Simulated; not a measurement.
# The cost of calculations on AsH3Se

AsH3Se has 5 atoms, and is taken here as neutral and with spin multiplicity 3, which need not be its ground state. A run at the CCSDT(Q)/cc-pVDZ level (69 basis functions) finished in 3.6 min, on 1 thread of an Intel Xeon at 2.5 GHz. Every run below took under five minutes.

Neighbour distances: As–Se 2.67 Å, Se–H 1.49 Å, As–H 1.51 to 1.53 Å. The geometry need not be a minimum. Single points, run with an electronic-structure code. Hardware for each run: 1 thread of an Intel Xeon at 2.5 GHz.

| Method | Basis | Energy (hartree) | Correlation energy (hartree) | Dipole (D) | Wall time | Notes |
| --- | --- | --- | --- | --- | --- | --- |
| LDA | cc-pVDZ (69 functions) | −4632.34945 | – | – | 4.9 s | unrestricted |
| PBE | cc-pVDZ (69 functions) | −4638.39707 | – | – | 6.5 s | unrestricted |
| r²SCAN | cc-pVDZ (69 functions) | −4639.07680 | – | 1.37 | 14 s | unrestricted; also forces |
| HF | cc-pVDZ (69 functions) | −4635.67036 | – | – | 15 s | unrestricted |
| B3LYP | cc-pVDZ (69 functions) | −4639.17911 | – | – | 9.5 s | unrestricted |
| HSE06 | cc-pVDZ (69 functions) | −4638.54492 | – | – | 11 s | unrestricted |
| PBE0 | cc-pVDZ (69 functions) | −4638.53994 | – | 1.43 | 12 s | unrestricted; also forces |
| B2PLYP | cc-pVDZ (69 functions) | −4638.23875 | – | – | 13 s | 28 frozen orbitals; unrestricted |
| MP2 | cc-pVDZ (69 functions) | −4635.91673 | −0.25606 | – | 18 s | 18 frozen orbitals; restricted open-shell |
| RPA@PBE | cc-pVDZ (69 functions) | −4636.04497 | −0.41807 | – | 9.5 s | 28 frozen orbitals; unrestricted |
| SC-NEVPT2(2,8) | cc-pVDZ (69 functions) | −4677.19621 | – | – | 67 s | frozen core; restricted open-shell; scalar-relativistic; also forces |
| CCSD(T) | cc-pVDZ (69 functions) | −4635.92815 | −0.25779 | – | 32 s | 28 frozen orbitals; unrestricted; also forces |
| CCSDT | STO-3G (39 functions) | −4584.56388 | −0.07066 | – | 9.5 s | 28 frozen orbitals; restricted open-shell; also forces |
| CCSDT(Q) | cc-pVDZ (69 functions) | −4635.92989 | −0.25953 | – | 3.6 min | 28 frozen orbitals; unrestricted |

No ratio to PBE/cc-pVDZ is drawn for the higher levels, because of different settings or searches for a lower state. CCSDT(Q)/cc-pVDZ lies 1.74 millihartree below CCSD(T)/cc-pVDZ.

The CCSDT(Q)/cc-pVDZ run was launched with `dft run in.yaml --threads 1 --pin off --events-out ev --progress --plain --max-ram 2393MiB`.

Each time is the wall time of a single run on a host shared with other jobs, which makes it rough. The times of the program are those of a development build of December 2026. Unless noted, its times include a search for a lower state from other starts. Results belong to these settings; their convergence is not shown here.
